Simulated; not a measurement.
# Timings for Si2NHCl: HF and r²SCAN

Si2NHCl has 5 atoms, and is taken here with a charge of −1 and with spin multiplicity 3, which need not be its ground state. A run at the r²SCAN-D4/def2-SVPD level (103 basis functions) needed 13 s, on 1 thread of an Arm Neoverse N1. Every run below took under a minute.

Neighbour distances: Si–N 1.65 to 1.66 Å, Si–H 1.49 Å. No bond of normal length joins Cl and Si2NH, which come within 2.72 Å. Single points, run with an electronic-structure code. Settings: unrestricted. Hardware for each run: 1 thread of an Arm Neoverse N1.
- r²SCAN-D4 (def2-SVPD, 103 functions; no search from other starts): 13 s; energy −1094.10669 hartree
- HF (STO-3G, 33 functions): 1.2 s; energy −1079.92708 hartree

No cost ratio is given, since the runs differ in settings. ⟨S²⟩ of the unrestricted determinant reaches 2.39, against 2.00 for a pure spin state.

The r²SCAN-D4/def2-SVPD run was launched with `dft run input.yaml --threads 1 --pin off --max-ram 2610MiB --events-out events.jsonl --progress --plain --runs-dir runs`.

Each time is the wall time of a single run on a host shared with other jobs, which makes it rough. The program was a development build of December 2026, and later builds may differ in speed. Unless noted, its times include a search for a lower state from other starts. Results belong to these settings; their convergence is not shown here.
